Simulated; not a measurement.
# How long does B3LYP take for CH4INOSi?

CH4INOSi (SMILES N#C[SiH3].OI) has 9 atoms, and is taken here as neutral and with spin multiplicity 1. A run at the B3LYP/def2-TZVP level (204 basis functions) took 17 s, on 1 thread of an Intel Xeon at 2.5 GHz (Skylake/Cascade Lake).

Neighbour distances include: O–I 1.96 Å, Si–C 1.87 Å, C–N 1.15 Å, Si–H 1.46 Å. No bond of normal length joins CH3NSi and HOI, which come within 2.61 Å. Single points, run with an electronic-structure code. Settings: def2-TZVP (204 functions); core potential. Hardware for each run: 1 thread of an Intel Xeon at 2.5 GHz (Skylake/Cascade Lake).

| Method | Energy (hartree) | Wall time |
| --- | --- | --- |
| B97M-V | −757.58885 | 38 s |
| B3LYP | −757.83410 | 17 s |
| r²SCANh-D3(BJ)-ATM | −757.68138 | 29 s |

At the same numerical settings on the same kind of machine, B3LYP took about 0.46 times as long as B97M-V. A ratio under one can come from fewer iterations or a quieter host. No ratio to B97M-V is drawn for r²SCANh-D3(BJ)-ATM, because of possibly different loads on the hosts. A busy host probably lengthened the run of r²SCANh-D3(BJ)-ATM.

The B3LYP run was launched with `dft run in.yaml --threads 1 --pin off --max-ram 2610MiB --events-out events.jsonl --progress --plain --runs-dir runs`.

Times are wall-clock times, each measured once on a host shared with other jobs, which makes it rough. The program was a development build of December 2026, and later builds may differ in speed. Unless noted, its times include a search for a lower state from other starts. The results hold for the settings shown, and need not be converged.
